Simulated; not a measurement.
The cost of calculations on Hg4Se4

Hg4Se4 has 8 atoms, and is taken here with a charge of +1 and with spin multiplicity 2. A run at the B2PLYP/def2-SVP level (256 basis functions) finished in 96 s, on 4 threads of an Arm Neoverse V1, building on an earlier run. Every run below took under five minutes.

Neighbour distances: Hg–Hg 3.20 to 3.29 Å, Hg–Se 2.49 to 2.51 Å, Se–Se 2.37 Å. Single points, computed with an electronic-structure code. Settings: def2-SVP (256 functions); unrestricted; no search from other starts; core potential. Each one ran with 4 threads of an Arm Neoverse V1.

Method   Energy (hartree)  Wall time  Notes
PBE-D4   −10217.66106      21 s       started from an earlier run
PBE0-D4  −10217.78250      60 s
B2PLYP   −10216.48481      96 s       36 frozen orbitals; started from an earlier run

No ratio to PBE-D4 is drawn for PBE0-D4 or B2PLYP, because of different settings or a start from an earlier run.

The B2PLYP run was launched with:
    dft run in.yaml --threads 4 --pin off --events-out ev --progress --plain --max-ram 6963MiB

Times are wall-clock times, each measured once on a host shared with other jobs, which makes it rough. The times of the program are those of a development build of December 2026. The results hold for the settings shown, and need not be converged.
